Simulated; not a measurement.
# What PBE and CCSD(T) cost for CH3BClSi

CH3BClSi (SMILES BC(=[SiH-])Cl) has 7 atoms, and is taken here with a charge of −1 and with spin multiplicity 1. A run at the CCSD(T)/def2-TZVPPD level (224 basis functions) finished in 65 s, on 2 threads of an Arm Neoverse V2. Every run below took under five minutes.

Neighbour distances include: C–Cl 1.80 Å, Si–C 1.80 Å, B–C 1.48 Å, Si–H 1.55 Å. Single points, computed with an electronic-structure code. Settings: def2-TZVPPD (224 functions). Each run used 2 threads of an Arm Neoverse V2.

| Method | Energy (hartree) | Correlation energy (hartree) | HOMO–LUMO gap (eV) | Wall time | Notes |
| --- | --- | --- | --- | --- | --- |
| PBE-D4 | −814.06427 | – | – | 2.5 s |  |
| r²SCAN-D4 | −814.38759 | – | – | 4.6 s |  |
| B3LYP-D4 | −814.54621 | – | – | 3.3 s |  |
| PBE0-D4 | −814.13283 | – | 3.98 | 3.3 s |  |
| ωB97M-V | −814.41288 | – | – | 11 s |  |
| CCSD(T) | −813.39439 | −0.65848 | – | 65 s | 12 frozen orbitals |

With matching settings and hardware, r²SCAN-D4 took about 1.8 times as long as PBE-D4, ωB97M-V about 4.2 times and CCSD(T) about 26 times.

The CCSD(T) run was launched with `dft run in.yaml --threads 2 --pin off --events-out ev --progress --plain --max-ram 4352MiB`.

Each time is the wall time of a single run on a host shared with other jobs, which makes it rough. The program was a development build of December 2026, and later builds may differ in speed. Unless noted, its times include a search for a lower state from other starts. The results hold for the settings shown, and need not be converged.
